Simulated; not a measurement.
# Timings for TiSiH3SF3: PBE, PBE0 and more

TiSiH3SF3 has 9 atoms, and is taken here with a charge of −1 and with spin multiplicity 2. A run at the PBE0-D4/def2-TZVPD level (284 basis functions) took 87 s, on 4 threads of an Arm Neoverse V1. Every run below took under five minutes.

Neighbour distances include: Ti–S 2.28 Å, Ti–Si 3.36 Å, Ti–F 1.74 to 1.75 Å, Si–S 2.18 Å. Single points, computed with an electronic-structure code. Settings: def2-TZVPD (284 functions); unrestricted; no search from other starts. Hardware for each run: 4 threads of an Arm Neoverse V1.

| Method | Energy (hartree) | Wall time | Notes |
| --- | --- | --- | --- |
| PBE-D4 | −1838.17425 | 23 s | started from an earlier run |
| PBE0-D4 | −1838.24249 | 87 s |  |
| r²SCAN0-D4 | −1838.70949 | 1.7 min | started from an earlier run |

No ratio to PBE-D4 is drawn for PBE0-D4 or r²SCAN0-D4, because of different settings or a start from an earlier run. The highest filled level lies above zero in at least one run, where the extra charge is then held only by the finite basis.

The PBE0-D4 run was launched with `dft run in.yaml --threads 4 --pin off --events-out ev --progress --plain --max-ram 4787MiB`.

Times are wall-clock times, each measured once on a host shared with other jobs, which makes it rough. The times of the program are those of a development build of December 2026. Results belong to these settings; their convergence is not shown here.
